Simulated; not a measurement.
# What PBE and r²SCAN cost for TiGa15P16

The system is a supercell of composition TiGa15P16 with a charge of +1 per cell. A relaxation of the atoms at the r²SCAN level (32 atoms, 2×2×2 shifted k mesh) finished in 6.7 min, on 8 threads of an Intel Xeon at 2.5 GHz (Skylake/Cascade Lake). Every run below took under ten minutes.

Starting cell: 32 atoms, edges of 9.442 Å, angles of 109.5°, 20.25 Å³ per atom. Relaxation of the atoms, run with an electronic-structure code. Further output: populations and fields on a grid. Settings: plane waves to 500 eV with PAW; a 2×2×2 shifted k mesh; spin-polarised. r²SCAN took 6.7 min on 8 threads of an Intel Xeon at 2.5 GHz (Skylake/Cascade Lake). Result: gap 1.54 eV.

Another structure of this composition, at the start: 32 atoms, edges of 9.535 Å, angles of 109.5°, 20.85 Å³ per atom. Relaxation of the atoms, run with an electronic-structure code. Further output: populations. Settings: plane waves to 420 eV with PAW; a 2×2×2 shifted k mesh; spin-polarised. PBE took 1.8 min on 8 threads of an Arm Neoverse V2. Result: gap 1.27 eV.

The r²SCAN run was launched with `dft run input.yaml --threads 8 --pin off --max-ram 20480MiB --backend cpu --events-out ev --progress --plain --runs-dir out`.

Times are wall-clock times, each measured once on a host shared with other jobs, which makes it rough. The program was a development build of December 2026, and later builds may differ in speed. With spin, its times can include a search for a lower state. Gaps lie between the cell's highest filled and lowest empty level on the k mesh. Some runs may not have reached the lowest state. The results hold for the settings shown, and need not be converged.
